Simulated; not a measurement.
# C2H6SiZn at 2 levels of theory: results, times and hardware

C2H6SiZn has 10 atoms, and is taken here as neutral and with spin multiplicity 1. A geometry optimisation at the PBE0/def2-SVP level (107 basis functions) took 41 s, on 2 threads of an Arm Neoverse V2. Every run below took under a minute.

Neighbour distances at the start include: Zn–Si 2.65 Å, Si–C 1.90 Å, C–C 1.50 Å, Si–H 1.43 to 1.53 Å. Geometry optimisations, run with an electronic-structure code. Settings: def2-SVP (107 functions).
- PBE-D4: 16 s on 4 threads of an Arm Neoverse V1; energy −2147.71347 hartree, dipole 1.36 D
- PBE0: 41 s on 2 threads of an Arm Neoverse V2; energy −2147.77409 hartree, dipole 1.66 D

No cost ratio is given, since the runs differ in hardware and settings.

The PBE0 run was launched with `dft run input.yaml --threads 2 --pin off --max-ram 3072MiB --backend cpu --events-out ev --progress --plain --runs-dir out`.

Times are wall-clock times, each measured once on a host shared with other jobs, which makes it rough. The times of the program are those of a development build of December 2026. Unless noted, its times include a search for a lower state from other starts. Results belong to these settings; their convergence is not shown here.
